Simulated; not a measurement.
# Timings for BGeSiH5TeO: PBE and B3LYP

BGeSiH5TeO (SMILES [OH][GeH]1[SiH2][B]1[TeH]) has 10 atoms, and is taken here as neutral and with spin multiplicity 1. A geometry optimisation at the B3LYP-D4/def2-SVP level (129 basis functions) took 3.2 min, on 2 threads of an Arm Neoverse V1. Every run below took under five minutes.

Neighbour distances at the start include: B–Te 2.16 Å, Ge–Si 2.13 Å, Ge–O 1.72 Å, B–Ge 2.18 Å. Geometry optimisation, computed with an electronic-structure code. Settings: def2-SVP (129 functions); core potential. B3LYP-D4 took 3.2 min on 2 threads of an Arm Neoverse V1. Result: energy −2737.30978 hartree, dipole 0.96 D.

Neighbour distances at the start include: B–Te 2.16 Å, Ge–Si 2.13 Å, Ge–O 1.72 Å, B–Ge 2.18 Å. Geometry optimisation, run with an electronic-structure code. Settings: def2-SVP (129 functions); core potential. PBE-D4 took 72 s on 2 threads of an Intel Xeon Platinum 8259CL (Cascade Lake). Result: energy −2736.55195 hartree, dipole 1.92 D.

The B3LYP-D4 run was launched with `dft run input.yaml --threads 2 --pin off --max-ram 3072MiB --backend cpu --events-out ev --progress --plain --runs-dir out`.

Times are wall-clock times, each measured once on a host shared with other jobs, which makes it rough. The program was a development build of December 2026, and later builds may differ in speed. Unless noted, its times include a search for a lower state from other starts. Results belong to these settings; their convergence is not shown here.
